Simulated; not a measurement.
# LiAlSiH5S at 6 levels of theory: results, times and hardware

LiAlSiH5S has 9 atoms, and is taken here with a charge of +1 and with spin multiplicity 1. A run at the CCSD(T)/def2-TZVPP level (215 basis functions) took 59 s, on 2 threads of an Arm Neoverse V1.

Neighbour distances include: Si–S 2.26 Å, Al–S 2.45 Å, Al–Si 2.83 Å, Li–Si 2.64 Å. No bond of normal length joins LiAlSiH3S and H2, which come within 2.04 Å. Single points, run with an electronic-structure code. Settings: def2-TZVPP (215 functions). Each one ran with 2 threads of an Arm Neoverse V1.

| Method | Energy (hartree) | Correlation energy (hartree) | HOMO–LUMO gap (eV) | Wall time | Notes |
| --- | --- | --- | --- | --- | --- |
| PBE-D4 | −939.96696 | – | – | 3.0 s |  |
| r²SCAN-D4 | −940.35490 | – | – | 6.5 s |  |
| B3LYP-D4 | −940.53042 | – | – | 4.2 s |  |
| PBE0-D4 | −940.05326 | – | 4.09 | 4.2 s |  |
| ωB97M-V | −940.36285 | – | – | 14 s |  |
| CCSD(T) | −939.06750 | −0.50858 | – | 59 s | 15 frozen orbitals |

At the same numerical settings on the same kind of machine, r²SCAN-D4 took about 2.2 times as long as PBE-D4, ωB97M-V about 4.7 times and CCSD(T) about 20 times.

The CCSD(T) run was launched with `dft run in.yaml --threads 2 --pin off --events-out ev --progress --plain --max-ram 4352MiB`.

Each time is the wall time of a single run on a host shared with other jobs, which makes it rough. The program was a development build of December 2026, and later builds may differ in speed. Unless noted, its times include a search for a lower state from other starts. The results hold for the settings shown, and need not be converged.
